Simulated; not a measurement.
# AlGe2HCl: results and run times by method

AlGe2HCl has 5 atoms, and is taken here with a charge of +1 and with spin multiplicity 1. A run at the r²SCAN-D4/def2-SVP level (105 basis functions) finished in 6.6 s, on 1 thread of an Intel Xeon at 2.5 GHz (Skylake/Cascade Lake). Every run below took under ten seconds.

Neighbour distances: Ge–Ge 2.70 Å, Ge–Cl 2.08 Å, Al–Ge 2.49 Å, Ge–H 1.76 Å. Single points, computed with an electronic-structure code. Each one ran with 1 thread of an Intel Xeon at 2.5 GHz (Skylake/Cascade Lake).
- r²SCAN-D4 (def2-SVP, 105 functions; no search from other starts): 6.6 s; energy −4856.14501 hartree, HOMO–LUMO gap 0.29 eV
- HF (STO-3G, 55 functions): 2.7 s; energy −4797.48197 hartree

No cost ratio is given, since the runs differ in settings.

The r²SCAN-D4/def2-SVP run was launched with `dft run input.yaml --threads 1 --pin off --max-ram 2610MiB --events-out events.jsonl --progress --plain --runs-dir runs`.

Times are wall-clock times, each measured once on a host shared with other jobs, which makes it rough. The program was a development build of December 2026, and later builds may differ in speed. Unless noted, its times include a search for a lower state from other starts. The results hold for the settings shown, and need not be converged.
